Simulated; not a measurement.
# Timings for HfN2H4Br2: PBE0 and PBE-QIDH

HfN2H4Br2 has 9 atoms, and is taken here with a charge of −1 and with spin multiplicity 2. A run at the PBE-QIDH/def2-TZVP level (222 basis functions) needed 29 s, on 8 threads of an Arm Neoverse V1. Every run below took under a minute.

Neighbour distances: Hf–Br 2.52 Å, Hf–N 2.00 to 2.01 Å, N–H 1.02 Å. Single point, computed with an electronic-structure code. Settings: def2-SVPD (189 functions); unrestricted; no search from other starts; core potential. PBE0 took 26 s on 2 threads of an Arm Neoverse V2. Result: energy −5307.04588 hartree.

Another geometry was used too. Neighbour distances: Hf–Br 2.52 Å, Hf–N 2.00 to 2.01 Å, N–H 1.01 Å. Single point, computed with an electronic-structure code. Settings: def2-TZVP (222 functions); unrestricted; scalar-relativistic; core potential. PBE-QIDH (20 frozen orbitals) took 29 s on 8 threads of an Arm Neoverse V1. Result: energy −5356.60212 hartree.

The PBE-QIDH/def2-TZVP run was launched with `dft run in.yaml --threads 8 --pin off --events-out ev --progress --plain --max-ram 18278MiB`.

Times are wall-clock times, each measured once on a host shared with other jobs, which makes it rough. The program was a development build of December 2026, and later builds may differ in speed. Unless noted, its times include a search for a lower state from other starts. Results belong to these settings; their convergence is not shown here.
